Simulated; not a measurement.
# SiH2O2: results and run times by method

SiH2O2 has 5 atoms, and is taken here as neutral and with spin multiplicity 1. A run at the CCSD(T)/def2-TZVPP level (132 basis functions) finished in 11 s, on 2 threads of an Arm Neoverse V1. Every run below took under a minute.

Neighbour distances: Si–O 1.76 to 1.95 Å, O–O 1.46 Å, Si–H 1.53 Å, O–H 0.97 Å. Single points, run with an electronic-structure code. Settings: def2-TZVPP (132 functions). Hardware for each run: 2 threads of an Arm Neoverse V1.

| Method | Energy (hartree) | Correlation energy (hartree) | HOMO–LUMO gap (eV) | Wall time | Notes |
| --- | --- | --- | --- | --- | --- |
| PBE-D4 | −440.79952 | – | – | 1.1 s |  |
| r²SCAN-D4 | −440.99212 | – | – | 2.6 s |  |
| B3LYP-D4 | −441.12058 | – | – | 1.4 s |  |
| PBE0-D4 | −440.81245 | – | 4.67 | 1.2 s |  |
| ωB97M-V | −441.03597 | – | – | 4.3 s |  |
| CCSD(T) | −440.39462 | −0.63261 | – | 11 s | 7 frozen orbitals |

With matching settings and hardware, r²SCAN-D4 took about 2.4 times as long as PBE-D4, ωB97M-V about 4.1 times and CCSD(T) about 10 times.

The CCSD(T) run was launched with `dft run in.yaml --threads 2 --pin off --events-out ev --progress --plain --max-ram 4352MiB`.

Times are wall-clock times, each measured once on a host shared with other jobs, which makes it rough. The program was a development build of December 2026, and later builds may differ in speed. Unless noted, its times include a search for a lower state from other starts. The results hold for the settings shown, and need not be converged.
